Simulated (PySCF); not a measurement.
# The cost of calculations on C6H5NOS

C6H5NOS (SMILES Oc1c[nH]c2ccsc12) has 14 atoms, and is taken here as neutral and with spin multiplicity 1. An NMR calculation at the PBE0/pcSseg-1 level (185 basis functions) finished in 42 s in PySCF, on 1 thread of an Arm Neoverse V1. Every run below took under a minute.

Neighbour distances include: C–S 1.73 to 1.74 Å, C–O 1.36 Å, C–N 1.36 to 1.37 Å, C–C 1.36 to 1.41 Å. NMR calculations, computed with PySCF 2.14.0 (with in-house routines). Settings: density fitting. Each run used 1 thread of an Arm Neoverse V1.
- BLYP (pcSseg-1, 185 functions): 40 s; mean C shielding 53.7 ppm, mean H shielding 25.84 ppm, HOMO–LUMO gap 3.49 eV
- LC-ωPBE (MINI, 54 functions): 11 s; mean C shielding 119.6 ppm, mean H shielding 24.22 ppm, HOMO–LUMO gap 9.78 eV
- PBE0 (pcSseg-1, 185 functions; also field gradients and fields on a grid): 42 s; mean C shielding 61.1 ppm, mean H shielding 25.49 ppm, HOMO–LUMO gap 5.30 eV

No ratio to BLYP/pcSseg-1 is drawn for LC-ωPBE/MINI or PBE0/pcSseg-1, since the runs differ in settings.

Each time is the wall time of a single run on a host shared with other jobs, which makes it rough. The results hold for the settings shown, and need not be converged.
